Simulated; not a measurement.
# GaBSiH3OF: results and run times by method

GaBSiH3OF has 8 atoms, and is taken here as neutral and with spin multiplicity 1. A run at the r²SCAN-D4/def2-SVP level (107 basis functions) took 0.96 s, on 2 threads of an Intel Xeon 6975P-C (Granite Rapids).

Neighbour distances include: Ga–O 1.85 Å, Si–F 1.67 Å, Si–O 1.74 Å, B–Si 1.92 Å. Single points, run with an electronic-structure code. Each run used 2 threads of an Intel Xeon 6975P-C (Granite Rapids).

| Method | Basis | Energy (hartree) | HOMO–LUMO gap (eV) | Wall time | Notes |
| --- | --- | --- | --- | --- | --- |
| r²SCAN-D4 | def2-SVP (107 functions) | −2415.52388 | 3.77 | 0.96 s | no search from other starts |
| HF | STO-3G (45 functions) | −2384.49717 | – | 0.56 s |  |

No ratio is drawn from the two times, since the runs differ in settings.

The r²SCAN-D4/def2-SVP run was launched with `dft run input.yaml --threads 2 --pin off --max-ram 4350MiB --events-out events.jsonl --progress --plain --runs-dir runs`.

Times are wall-clock times, each measured once on a host shared with other jobs, which makes it rough. The program was a development build of December 2026, and later builds may differ in speed. Unless noted, its times include a search for a lower state from other starts. The results hold for the settings shown, and need not be converged.
